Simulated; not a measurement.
RuF3 at 11 levels of theory: results, times and hardware

RuF3 has 4 atoms, and is taken here as neutral and with spin multiplicity 4, which need not be its ground state. A run at the CCSD(T)/def2-TZVPP level (149 basis functions) finished in 2.5 min, on 4 threads of an Arm Neoverse V2, building on an earlier run.

Neighbour distances: Ru–F 1.84 to 1.85 Å. Single points, run with an electronic-structure code. Settings: unrestricted; no search from other starts. Each run used 4 threads of an Arm Neoverse V2.

Method        Basis                       Energy (hartree)  Correlation energy (hartree)  Wall time  Notes
PBE-D4        def2-TZVP (133 functions)   −394.34164        –                             3.4 s      core potential; started from an earlier run
revPBE-D4     def2-TZVP (133 functions)   −394.55732        –                             3.3 s      core potential; started from an earlier run
r²SCAN-D4     def2-TZVP (133 functions)   −394.51400        –                             14 s       core potential; started from an earlier run
HF            STO-3G (42 functions)       −4691.83376       –                             0.30 s
BHLYP-D4      def2-TZVP (133 functions)   −394.34696        –                             4.3 s      core potential; started from an earlier run
CAM-B3LYP-D4  def2-TZVP (133 functions)   −394.47299        –                             4.1 s      core potential; started from an earlier run
PBE0-D4       def2-TZVP (133 functions)   −394.28178        –                             3.7 s      core potential; started from an earlier run
PBE-QIDH      def2-TZVP (133 functions)   −394.12561        –                             3.2 s      3 frozen orbitals; core potential; started from an earlier run
MP2           def2-TZVP (133 functions)   −393.77570        −1.17153                      1.3 s      3 frozen orbitals; core potential; started from an earlier run
RPA@PBE       def2-TZVP (133 functions)   −394.24462        −1.76764                      3.8 s      3 frozen orbitals; core potential; started from an earlier run
CCSD(T)       def2-TZVPP (149 functions)  −393.94020        −1.32459                      2.5 min    3 frozen orbitals; core potential; started from an earlier run

No ratio to PBE-D4/def2-TZVP is drawn for the higher levels, because of different settings or a start from an earlier run. ⟨S²⟩ of the unrestricted determinant reaches 4.03, against 3.75 for a pure spin state.

The CCSD(T)/def2-TZVPP run was launched with:
    dft run in.yaml --threads 4 --pin off --events-out ev --progress --plain --max-ram 3916MiB

Each time is the wall time of a single run on a shared host, where other jobs can slow it. The program was a development build of December 2026, and later builds may differ in speed. Results belong to these settings; their convergence is not shown here.
